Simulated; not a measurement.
# C5H4ClNSe: results and run times by method

C5H4ClNSe (SMILES C=Cc1cc(Cl)n[se]1) has 12 atoms, and is taken here as neutral and with spin multiplicity 1. A run at the r²SCAN-D4/def2-SVP level (154 basis functions) needed 2.7 s, on 4 threads of an Arm Neoverse V1.

Neighbour distances include: N–Se 1.77 Å, C–Se 1.88 Å, C–Cl 1.71 Å, C–N 1.30 Å. Single points, computed with an electronic-structure code. Hardware for each run: 4 threads of an Arm Neoverse V1.
- r²SCAN-D4 (def2-SVP, 154 functions; no search from other starts): 2.7 s; energy −3108.60927 hartree
- HF (STO-3G, 61 functions): 0.36 s; energy −3071.15338 hartree

No cost ratio is given, since the runs differ in settings.

The r²SCAN-D4/def2-SVP run was launched with `dft run input.yaml --threads 4 --pin off --max-ram 7830MiB --events-out events.jsonl --progress --plain --runs-dir runs`.

Each time is the wall time of a single run on a host shared with other jobs, which makes it rough. The times of the program are those of a development build of December 2026. Unless noted, its times include a search for a lower state from other starts. The results hold for the settings shown, and need not be converged.
